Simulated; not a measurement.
SiPH5O at 3 levels of theory: results, times and hardware

SiPH5O (SMILES [O-][PH2+][SiH3]) has 8 atoms, and is taken here as neutral and with spin multiplicity 1. A geometry optimisation at the BHLYP-D4/def2-SVP level (75 basis functions) needed 17 s, on 1 thread of an Arm Neoverse V2. Every run below took under a minute.

Neighbour distances: Si–P 2.23 Å, P–O 1.46 Å, P–H 1.40 Å, Si–H 1.46 Å. Single points, run with an electronic-structure code. Each one ran with 1 thread of an Arm Neoverse V1.

Method     Basis                    Energy (hartree)  Wall time  Notes
r²SCAN-D4  def2-SVP (75 functions)  −708.69368        2.1 s      no search from other starts
HF         STO-3G (28 functions)    −699.12120        0.14 s

No cost ratio is given, since the runs differ in settings.

Neighbour distances at the start: Si–P 2.22 Å, P–O 1.61 Å, P–H 1.40 to 1.43 Å, Si–H 1.43 to 1.52 Å. Geometry optimisation, computed with an electronic-structure code. Settings: def2-SVP (75 functions). BHLYP-D4 took 17 s on 1 thread of an Arm Neoverse V2. Result: energy −708.75202 hartree, dipole 3.97 D.

The BHLYP-D4/def2-SVP run was launched with:
    dft run input.yaml --threads 1 --pin off --max-ram 2048MiB --backend cpu --events-out ev --progress --plain --runs-dir out

Each time is the wall time of a single run on a shared host, where other jobs can slow it. The program was a development build of December 2026, and later builds may differ in speed. Unless noted, its times include a search for a lower state from other starts. Results belong to these settings; their convergence is not shown here.
